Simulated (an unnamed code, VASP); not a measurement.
# The cost of calculations on RuSeS

The system is a crystal of composition RuSeS. A relaxation of cell and atoms at the r²SCAN+rVV10 level (6 atoms, 6×6×4 k mesh) took 1.8 h in VASP, with 1 MPI rank on an Intel Xeon.

Starting cell: 6 atoms, space group P4/nmm, edges of 3.453, 3.453 and 9.694 Å, angles of 90°, 19.27 Å³ per atom. Relaxation of cell and atoms, computed with VASP 6.6.1. Settings: plane waves to 550 eV with PAW (Ru_pv, S, Se); a 6×6×4 k mesh; no spin polarisation. r²SCAN+rVV10 took 1.8 h with 1 MPI rank on an Intel Xeon. Result: relaxed volume 19.32 Å³/atom, no gap.

The time of r²SCAN+rVV10 includes a first relaxation with PBE, which took 37 min.

Starting cell: 6 atoms, space group P4/nmm, edges of 3.833, 3.833 and 6.766 Å, angles of 90°, 16.57 Å³ per atom. Relaxation of cell and atoms, run with the unnamed code. Settings: plane waves to 420 eV with PAW; a 6×6×4 k mesh; no spin polarisation; PBEsol. Result: relaxed volume 16.01 Å³/atom, no gap.

Each step of the r²SCAN+rVV10 run was launched with `mpirun -np 1 vasp_std > vasp.out`.

Times are wall-clock times, each measured once on a shared host, where other jobs can slow it. The unnamed code was a development build of December 2026. The results hold for the settings shown, and need not be converged.
